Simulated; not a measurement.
# Si7CO16 at 4 levels of theory: results, times and hardware

The system is a supercell of composition Si7CO16 with a charge of +1 per cell. A run at the HSE06 level (24 atoms, 1×1×1 shifted k mesh) needed 34 s, on 8 threads of an Arm Neoverse V2, building on an earlier run. Every run below took under a minute.

Cell: 24 atoms, edges of 8.726, 8.726 and 7.186 Å, angles of 65.7°, 65.7° and 48.6°, 15.27 Å³ per atom. Single points with forces, run with an electronic-structure code. Settings: a 1×1×1 shifted k mesh; spin-polarised; total moment held. Hardware for each run: 8 threads of an Arm Neoverse V2.

| Method | Basis | Gap (eV) | Largest force (eV/Å) | Net moment (μB) | Wall time | Notes |
| --- | --- | --- | --- | --- | --- | --- |
| LDA | PAW (an earlier set), 420 eV | 0.22 | 0.488 | 1.00 | 3.5 s |  |
| PBE | PAW (an earlier set), 550 eV | 0.25 | 0.016 | 1.00 | 5.3 s |  |
| r²SCAN | PAW (an earlier set), 500 eV | 0.33 | 0.307 | 1.00 | 6.8 s |  |
| HSE06 | PAW (an earlier set), 420 eV | 0.95 | 1.084 | 1.00 | 34 s | started from an earlier run; also populations, field gradients and analysis of states |

No ratio to PBE is drawn for r²SCAN or HSE06, since the runs differ in settings. The gap is 0.73 eV wider with HSE06 than with LDA. At one k point in this cell, the results of HSE06 may be off.

The HSE06 run was launched with `dft run input.yaml --threads 8 --pin off --max-ram 19783MiB --backend cpu --events-out ev --progress --plain --runs-dir out`.

Times are wall-clock times, each measured once on a shared host, where other jobs can slow it. The times of the program are those of a development build of December 2026. With spin, its times can include a search for a lower state. Gaps lie between the cell's highest filled and lowest empty level on the k mesh. The 1×1×1 mesh is coarse, and a denser one would cost more. The results hold for the settings shown, and need not be converged.
